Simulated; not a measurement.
# The cost of calculations on Si2H3OCl2F

Si2H3OCl2F (SMILES O[SiH2][Si](F)(Cl)Cl) has 9 atoms, and is taken here as neutral and with spin multiplicity 1. A run at the CCSD(T)/def2-TZVPP level (272 basis functions) took 4.0 min, on 4 threads of an AMD EPYC 7R13 (Zen 3). Every run below took under five minutes.

Neighbour distances include: Si–Cl 2.04 Å, Si–Si 2.34 Å, Si–F 1.59 Å, Si–O 1.64 Å. Single points, run with an electronic-structure code. Each run used 4 threads of an AMD EPYC 7R13 (Zen 3).

| Method | Basis | Energy (hartree) | Correlation energy (hartree) | HOMO–LUMO gap (eV) | Dipole (D) | Wall time | Notes |
| --- | --- | --- | --- | --- | --- | --- | --- |
| LDA | def2-TZVPP (272 functions) | −1670.13924 | – | 5.37 | – | 1.9 s |  |
| revPBE-D4 | def2-TZVPP (272 functions) | −1676.27376 | – | 5.59 | – | 2.9 s |  |
| B97M-V | def2-TZVPP (272 functions) | −1676.16252 | – | 6.05 | – | 10 s |  |
| r²SCAN-D4 | def2-TZVPP (272 functions) | −1676.42217 | – | 6.14 | 2.97 | 6.5 s | also forces |
| HSE06-D4 | def2-TZVPP (272 functions) | −1675.85800 | – | 6.84 | – | 6.0 s |  |
| PBE0-D4 | def2-TZVPP (272 functions) | −1675.89414 | – | 7.61 | – | 5.5 s |  |
| r²SCAN0-D4 | def2-TZVPP (272 functions) | −1676.38433 | – | 8.00 | – | 8.5 s |  |
| B2PLYP | def2-TZVPP (272 functions) | −1676.00867 | – | – | – | 8.5 s | 22 frozen orbitals |
| MP2 | def2-QZVPP (484 functions) | −1674.52319 | −1.20009 | – | – | 28 s | 22 frozen orbitals |
| RPA@PBE | def2-TZVPP (272 functions) | −1674.95335 | −1.76540 | – | – | 7.0 s | 22 frozen orbitals |
| CCSD(T) | def2-TZVPP (272 functions) | −1674.46285 | −1.19213 | – | – | 4.0 min | 22 frozen orbitals |

At the same numerical settings on the same kind of machine, B2PLYP/def2-TZVPP took about 4.6 times as long as LDA/def2-TZVPP, RPA@PBE/def2-TZVPP about 3.8 times and CCSD(T)/def2-TZVPP about 130 times. No ratio to LDA/def2-TZVPP is drawn for r²SCAN-D4/def2-TZVPP or MP2/def2-QZVPP, since the runs differ in settings.

The CCSD(T)/def2-TZVPP run was launched with `dft run in.yaml --threads 4 --pin off --events-out ev --progress --plain --max-ram 10444MiB`.

Each time is the wall time of a single run on a shared host, where other jobs can slow it. The times of the program are those of a development build of December 2026. Unless noted, its times include a search for a lower state from other starts. Results belong to these settings; their convergence is not shown here.
